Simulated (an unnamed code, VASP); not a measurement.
# Be3WN4: results and run times by method

The system is a crystal of composition Be3WN4. A relaxation of cell and atoms at the r²SCAN+rVV10 level (8 atoms, 6×6×6 k mesh) finished in 9.5 min in VASP, with 1 MPI rank on an Intel Xeon.

Starting cell: 8 atoms, space group Pm-3m, edges of 3.956 Å, angles of 90°, 7.74 Å³ per atom. Relaxation of cell and atoms, computed with VASP 6.6.1. Settings: plane waves to 660 eV with PAW (Be, N, W_sv); a 6×6×6 k mesh; no spin polarisation. r²SCAN+rVV10 took 9.5 min with 1 MPI rank on an Intel Xeon. Result: relaxed volume 7.80 Å³/atom, no gap.

The time of r²SCAN+rVV10 includes a first relaxation with PBE, which took 97 s.

Starting cell: 8 atoms, space group Pm-3m, edges of 4.382 Å, angles of 90°, 10.52 Å³ per atom. Relaxation of cell and atoms, run with the unnamed code. Settings: plane waves to 420 eV with PAW; a 6×6×6 k mesh; no spin polarisation. PBEsol result: relaxed volume 7.74 Å³/atom, no gap.

Each step of the r²SCAN+rVV10 run was launched with `mpirun -np 1 vasp_std > vasp.out`.

Each time is the wall time of a single run on a shared host, where other jobs can slow it. The unnamed code was a development build of December 2026. Results belong to these settings; their convergence is not shown here.
